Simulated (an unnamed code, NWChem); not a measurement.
# Timings for CH5ClO2Si2: PBE, CCSD(T) and more

CH5ClO2Si2 (SMILES O=C([SiH3])[SiH](O)Cl) has 11 atoms, and is taken here as neutral and with spin multiplicity 1. A run at the CCSD(T)/def2-TZVPP level (289 basis functions) needed 98 s in the unnamed code, on 4 threads of an Intel Xeon 6975P-C (Granite Rapids).

Neighbour distances include: Si–Cl 2.05 Å, Si–O 1.62 Å, Si–C 1.93 to 1.94 Å, C–O 1.22 Å. Single points, computed with the unnamed code. Each run used 4 threads of an Intel Xeon 6975P-C (Granite Rapids).

| Method | Basis | Energy (hartree) | Correlation energy (hartree) | HOMO–LUMO gap (eV) | Dipole (D) | Wall time | Notes |
| --- | --- | --- | --- | --- | --- | --- | --- |
| PBE-D4 | def2-TZVPP (289 functions) | −1230.24833 | – | 2.10 | 1.35 | 2.1 s | also forces |
| r²SCAN-D4 | def2-TZVPP (289 functions) | −1230.76029 | – | 2.47 | 1.43 | 3.3 s | also forces |
| B3LYP-D4 | def2-TZVPP (289 functions) | −1231.01327 | – | 4.11 | 1.56 | 4.6 s | also forces |
| PBE0-D4 | def2-TZVPP (289 functions) | −1230.33940 | – | 4.52 | – | 2.9 s |  |
| ωB97X-V | def2-TZVPP (289 functions) | −1230.71463 | – | 9.18 | – | 6.0 s |  |
| B2PLYP | def2-TZVPP (289 functions) | −1230.43667 | – | – | – | 5.0 s | 18 frozen orbitals |
| MP2 | def2-QZVPP (531 functions) | −1229.24525 | −1.13799 | – | – | 21 s | 18 frozen orbitals |
| CCSD(T) | def2-TZVPP (289 functions) | −1229.21502 | −1.14757 | – | – | 98 s | 18 frozen orbitals |

With matching settings and hardware, r²SCAN-D4/def2-TZVPP took about 1.5 times as long as PBE-D4/def2-TZVPP, and B3LYP-D4/def2-TZVPP about 2.1 times. No ratio to PBE-D4/def2-TZVPP is drawn for the other higher levels, since the runs differ in settings.

Neighbour distances include: Si–Cl 2.05 Å, Si–O 1.62 Å, Si–C 1.93 to 1.94 Å, C–O 1.22 Å. Single points, computed with NWChem 7.2.2 or 7.3.0.

| Method | Basis | Energy (hartree) | Correlation energy (hartree) | HOMO–LUMO gap (eV) | Dipole (D) | Notes |
| --- | --- | --- | --- | --- | --- | --- |
| SVWN5 | 6-31G* (106 functions) | −1225.48718 | – | – | 1.66 |  |
| HF | def2-SVP (121 functions) | −1227.46166 | – | 12.18 | 1.95 | also forces |
| ωB97X | 6-311+G** (186 functions) | −1230.83399 | – | – | 2.05 | also forces |
| MP2 | def2-SVP (121 functions) | −1228.27796 | −0.81630 | – | – | 18 frozen orbitals |

No ratio to SVWN5/6-31G* is drawn for ωB97X/6-311+G** or MP2/def2-SVP, since the runs differ in hardware and settings.

The CCSD(T)/def2-TZVPP run was launched with `dft run in.yaml --threads 4 --pin off --events-out ev --progress --plain --max-ram 10444MiB`.

Each time is the wall time of a single run, in some cases on a host shared with other jobs. The unnamed code was a development build of December 2026, and later builds may differ in speed. Unless noted, its times include a search for a lower state from other starts. The results hold for the settings shown, and need not be converged.
